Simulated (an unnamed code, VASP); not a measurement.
# LuInBr6 at 2 levels of theory: results, times and hardware

The system is a crystal of composition LuInBr6. A relaxation of cell and atoms at the r²SCAN+rVV10 level (8 atoms, 6×6×2 k mesh) finished in 2.2 min in the unnamed code, on 4 threads of an Arm Neoverse V1.

Starting cell: 8 atoms, space group P4/mmm, edges of 4.390, 4.390 and 10.853 Å, angles of 90°, 26.14 Å³ per atom. Relaxation of cell and atoms, computed with the unnamed code. Settings: plane waves to 500 eV with PAW; a 6×6×2 k mesh; no spin polarisation. r²SCAN+rVV10 took 2.2 min on 4 threads of an Arm Neoverse V1. Result: relaxed volume 26.56 Å³/atom, no gap.

The cell is the same as at the start above. Single point with forces and stress, run with VASP 6.6.1. Settings: plane waves to 600 eV with PAW (Br, In_d, Lu); a 4×4×2 k mesh; no spin polarisation; PBEsol with 1 MPI rank on an Intel Xeon Platinum 8259CL (Cascade Lake). Result: no gap, pressure 0.1 GPa, largest force 0.014 eV/Å.

The r²SCAN+rVV10 run was launched with `dft run input.yaml --threads 4 --pin off --max-ram 4608MiB --backend cpu --events-out ev --progress --plain --runs-dir out`.

Times are wall-clock times, each measured once on a shared host, where other jobs can slow it. The times of the unnamed code are those of a development build of December 2026. Results belong to these settings; their convergence is not shown here.
